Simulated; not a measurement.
# What PBE and RPA@PBE cost for Na11

Na11 has 11 atoms, and is taken here with a charge of +1 and with spin multiplicity 1. A run at the RPA@PBE/def2-SVP level (165 basis functions) needed 7.0 s, on 4 threads of an Intel Xeon Platinum 8488C (Sapphire Rapids), building on an earlier run. Every run below took under a minute.

Neighbour distances: Na–Na 3.40 to 4.13 Å. Single points, run with an electronic-structure code. Settings: no search from other starts; started from an earlier run. Hardware for each run: 4 threads of an Intel Xeon Platinum 8488C (Sapphire Rapids).
- PBE (def2-SVP, 165 functions): 3.9 s; energy −1783.25747 hartree, HOMO–LUMO gap 0.63 eV
- r²SCAN (def2-TZVP, 352 functions): 17 s; energy −1784.81601 hartree, HOMO–LUMO gap 0.69 eV
- PBE0 (def2-SVP, 165 functions): 7.0 s; energy −1783.41049 hartree, HOMO–LUMO gap 1.40 eV
- MP2 (def2-SVP, 165 functions; 11 frozen orbitals): 4.2 s; energy −1779.82339 hartree, correlation energy −0.16442 hartree
- RPA@PBE (def2-SVP, 165 functions; 11 frozen orbitals): 7.0 s; energy −1779.97658 hartree, correlation energy −0.35302 hartree

No ratio to PBE/def2-SVP is drawn for the higher levels, because of different settings or a start from an earlier run.

The RPA@PBE/def2-SVP run was launched with `dft run in.yaml --threads 4 --pin off --events-out ev --progress --plain --max-ram 4787MiB`.

Each time is the wall time of a single run on a host shared with other jobs, which makes it rough. The program was a development build of December 2026, and later builds may differ in speed. The results hold for the settings shown, and need not be converged.
